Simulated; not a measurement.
# SiN2H4Se at 4 levels of theory: results, times and hardware

SiN2H4Se (SMILES N=[Si](N)[SeH]) has 8 atoms, and is taken here as neutral and with spin multiplicity 1. A run at the CCSD(T)/def2-SVP level (98 basis functions) finished in 14 s, on 2 threads of an Intel Xeon at 2.5 GHz (Skylake/Cascade Lake). Every run below took under a minute.

Neighbour distances: Si–Se 2.28 Å, Si–N 1.62 to 1.72 Å, Se–H 1.49 Å, N–H 1.02 to 1.03 Å. Single points, computed with an electronic-structure code. Each one ran with 2 threads of an Intel Xeon at 2.5 GHz (Skylake/Cascade Lake).

| Method | Basis | Energy (hartree) | Correlation energy (hartree) | HOMO–LUMO gap (eV) | Dipole (D) | Wall time | Notes |
| --- | --- | --- | --- | --- | --- | --- | --- |
| PBE0 | def2-TZVPD (210 functions) | −2802.52517 | – | 5.88 | 3.49 | 15 s | also forces |
| MP2 | def2-TZVPP (208 functions) | −2800.91253 | −0.81348 | – | – | 11 s | 16 frozen orbitals |
| CCSD(T) | def2-SVP (98 functions) | −2800.26720 | −0.71588 | – | – | 14 s | 16 frozen orbitals |

No ratio to PBE0/def2-TZVPD is drawn for MP2/def2-TZVPP or CCSD(T)/def2-SVP, since the runs differ in settings.

Another geometry was used too. Neighbour distances: Si–Se 2.28 Å, Si–N 1.62 to 1.70 Å, Se–H 1.42 Å, N–H 1.01 Å. Single point, run with an electronic-structure code. Settings: def2-SVP (98 functions); no search from other starts. r²SCAN-D4 took 3.3 s on 2 threads of an Intel Xeon at 2.5 GHz (Skylake/Cascade Lake). Result: energy −2802.42812 hartree, HOMO–LUMO gap 4.92 eV.

The CCSD(T)/def2-SVP run was launched with `dft run input.yaml --threads 2 --pin off --max-ram 4350MiB --events-out events.jsonl --progress --plain --runs-dir runs`.

Times are wall-clock times, each measured once on a shared host, where other jobs can slow it. The program was a development build of December 2026, and later builds may differ in speed. Unless noted, its times include a search for a lower state from other starts. Results belong to these settings; their convergence is not shown here.
